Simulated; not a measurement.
CHCl2Si: results and run times by method

CHCl2Si has 5 atoms, and is taken here with a charge of −1 and with spin multiplicity 1. A run at the CCSD(T)/def2-TZVPPD level (204 basis functions) took 72 s, on 2 threads of an Arm Neoverse V1. Every run below took under five minutes.

Neighbour distances: Si–Cl 2.22 Å, C–Cl 1.77 Å, Si–C 1.75 Å, C–H 1.09 Å. Single points, computed with an electronic-structure code. Settings: def2-TZVPPD (204 functions). Hardware for each run: 2 threads of an Arm Neoverse V1.

Method     Energy (hartree)  Correlation energy (hartree)  HOMO–LUMO gap (eV)  Wall time  Notes
PBE-D4     −1248.14740       –                             –                   3.3 s
r²SCAN-D4  −1248.59953       –                             –                   6.5 s
B3LYP-D4   −1248.77106       –                             –                   4.6 s
PBE0-D4    −1248.24280       –                             4.57                5.0 s
ωB97M-V    −1248.63412       –                             –                   12 s
CCSD(T)    −1247.20191       −0.74486                      –                   72 s       16 frozen orbitals

With matching settings and hardware, r²SCAN-D4 took about 2.0 times as long as PBE-D4, ωB97M-V about 3.5 times and CCSD(T) about 22 times.

The CCSD(T) run was launched with:
    dft run in.yaml --threads 2 --pin off --events-out ev --progress --plain --max-ram 4352MiB

Times are wall-clock times, each measured once on a host shared with other jobs, which makes it rough. The times of the program are those of a development build of December 2026. Unless noted, its times include a search for a lower state from other starts. Results belong to these settings; their convergence is not shown here.
